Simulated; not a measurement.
# How long does CCSD(T) take for C3H7Cl3Sn?

C3H7Cl3Sn has 14 atoms, and is taken here as neutral and with spin multiplicity 1. A run at the CCSD(T)/def2-SVP level (135 basis functions) finished in 22 s, on 8 threads of an Arm Neoverse V2. Every run below took under a minute.

Neighbour distances: Sn–Cl 2.34 Å, Sn–C 2.16 Å, C–C 1.52 Å, C–H 1.10 Å. Single points, computed with an electronic-structure code. Settings: core potential. Hardware for each run: 8 threads of an Arm Neoverse V2.

| Method | Basis | Energy (hartree) | Dipole (D) | Wall time | Notes |
| --- | --- | --- | --- | --- | --- |
| LDA | def2-TZVPP | −1707.75153 | 4.26 | 2.1 s | also forces |
| PBE-D4 | def2-TZVPP | −1712.95365 | 4.17 | 3.0 s | also forces |
| B97M-V | def2-TZVPP | −1713.32685 | 4.12 | 12 s | also forces |
| r²SCAN-D4 | def2-TZVPP | −1713.59747 | 4.30 | 5.7 s | also forces |
| B3LYP-D4 | def2-TZVPP | −1713.81945 | 4.22 | 6.7 s | also forces |
| PBE0-D4 | def2-TZVPP | −1713.09391 | 4.22 | 7.0 s | also forces |
| ωB97M-V | def2-TZVPP | −1713.49224 | 4.09 | 15 s | also forces |
| B2PLYP | def2-TZVPP | −1712.96014 | – | 8.5 s |  |
| MP2 | def2-TZVPP | −1711.17797 | – | 5.9 s |  |
| CCSD(T) | def2-SVP (135 functions) | −1710.19491 | – | 22 s |  |

With matching settings and hardware, r²SCAN-D4/def2-TZVPP took about 1.9 times as long as PBE-D4/def2-TZVPP, and ωB97M-V/def2-TZVPP about 5.0 times. No ratio to PBE-D4/def2-TZVPP is drawn for B2PLYP/def2-TZVPP, MP2/def2-TZVPP or CCSD(T)/def2-SVP, since the runs differ in settings.

The CCSD(T)/def2-SVP run was launched with `dft run input.yaml --threads 8 --pin off --max-ram 18432MiB --backend cpu --events-out ev --progress --plain --runs-dir out`.

Each time is the wall time of a single run on a shared host, where other jobs can slow it. The program was a development build of December 2026, and later builds may differ in speed. Unless noted, its times include a search for a lower state from other starts. Results belong to these settings; their convergence is not shown here.
